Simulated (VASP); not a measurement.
Timings for Si15C: PBEsol and HSE06

The system is a periodic cell of composition Si15C. A run at the HSE06 level (64 atoms, 1×1×1 k mesh) needed 13 min in VASP, with 4 MPI ranks on a virtual AMD Turin.

Cell: 64 atoms, space group C2, edges of 10.602 Å, angles of 90°, 18.62 Å³ per atom. Single points with forces and stress, run with VASP 6.6.1. Settings: plane waves to 520 eV with PAW (C, Si); no spin polarisation.

Method  k mesh         Gap (eV)  Pressure (GPa)  Largest force (eV/Å)  Wall time  Hardware                                                Notes
PBEsol  1×1×1 shifted  0.83      0.1             0.020                 4.0 min    1 MPI rank, Intel Xeon Platinum 8559C (Emerald Rapids)
HSE06   1×1×1          0.88      0.2             0.110                 13 min     4 MPI ranks, virtual AMD Turin                          PRECFOCK = Fast; also fields on a grid

No cost ratio is given, since the runs differ in hardware and settings. The time of HSE06 includes a first step with PBE, which took 1.9 min. A busy host probably lengthened the run of HSE06.

Each step of the HSE06 run was launched with:
    mpirun -np 4 vasp_gam > vasp.out

Times are wall-clock times, each measured once on a shared host, where other jobs can slow it. Gaps are read on the k mesh, which can miss the band edges. The results hold for the settings shown, and need not be converged.
